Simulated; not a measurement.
# CH8AlN2 at 2 levels of theory: results, times and hardware

CH8AlN2 (SMILES [NH3+]C[NH][AlH2]) has 12 atoms, and is taken here with a charge of +1 and with spin multiplicity 1. A run at the r²SCAN-D4/def2-SVP level (100 basis functions) finished in 0.86 s, on 2 threads of an Intel Xeon 6975P-C (Granite Rapids). Every run below took under ten seconds.

Neighbour distances include: Al–N 1.83 Å, C–N 1.40 to 1.56 Å, Al–H 1.52 to 1.54 Å, N–H 1.02 to 1.03 Å. Single points, run with an electronic-structure code. Each one ran with 2 threads of an Intel Xeon 6975P-C (Granite Rapids).
- r²SCAN-D4 (def2-SVP, 100 functions; no search from other starts): 0.86 s; energy −394.31039 hartree, HOMO–LUMO gap 5.30 eV
- HF (STO-3G, 32 functions): 0.10 s; energy −388.42606 hartree

No ratio is drawn from the two times, since the runs differ in settings.

The r²SCAN-D4/def2-SVP run was launched with `dft run input.yaml --threads 2 --pin off --max-ram 4350MiB --events-out events.jsonl --progress --plain --runs-dir runs`.

Times are wall-clock times, each measured once on a host shared with other jobs, which makes it rough. The times of the program are those of a development build of December 2026. Unless noted, its times include a search for a lower state from other starts. Results belong to these settings; their convergence is not shown here.
